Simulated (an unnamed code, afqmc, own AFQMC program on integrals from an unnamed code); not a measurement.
# The cost of calculations on AlBr

AlBr has 2 atoms, and is taken here with a charge of +1 and with spin multiplicity 4, which need not be its ground state. A run at the CCSDT(Q)/cc-pVTZ level (77 basis functions) finished in 86 s in the unnamed code, on 1 thread of an Arm Neoverse V2.

Neighbour distances: Al–Br 2.53 Å. Single points, run with the unnamed code. Settings: cc-pVTZ (77 functions); unrestricted. Each one ran with 1 thread of an Arm Neoverse V2.

| Method | Energy (hartree) | Correlation energy (hartree) | Wall time | Notes |
| --- | --- | --- | --- | --- |
| PBE | −2815.66982 | – | 8.0 s |  |
| B97M-V | −2815.66359 | – | 33 s |  |
| r²SCAN | −2816.15375 | – | 25 s |  |
| HF | −2814.02626 | – | 3.2 s |  |
| B3LYP | −2816.23809 | – | 10 s |  |
| PBE0 | −2815.78387 | – | 7.0 s |  |
| ωB97M-V | −2816.02710 | – | 27 s |  |
| B2PLYP | −2815.66039 | – | 7.0 s | 19 frozen orbitals |
| RPA@PBE | −2814.31186 | −0.31132 | 11 s | 19 frozen orbitals |
| CCSD(T) | −2814.20258 | −0.17632 | 15 s | 19 frozen orbitals |
| CCSDT(Q) | −2814.20508 | −0.17882 | 86 s | 19 frozen orbitals |

No ratio to PBE is drawn for the higher levels, because of searches for a lower state. CCSDT(Q) lies 2.50 millihartree below CCSD(T).

The geometry is the same as above. Single point, run with afqmc (an in-house AFQMC program). Settings: cc-pVDZ (45 functions); unrestricted; 9 correlated electrons; integrals made beforehand. AFQMC/HF (phaseless, with the HF trial state; statistical error 1.00 millihartree). Result: energy −2814.06056 hartree.

The CCSDT(Q)/cc-pVTZ run was launched with `dft run in.yaml --threads 1 --pin off --events-out ev --progress --plain --max-ram 2393MiB`.

Times are wall-clock times, each measured once on a host shared with other jobs, which makes it rough. The times of the unnamed code are those of a development build of December 2026. Unless noted, its times include a search for a lower state from other starts. The results hold for the settings shown, and need not be converged.
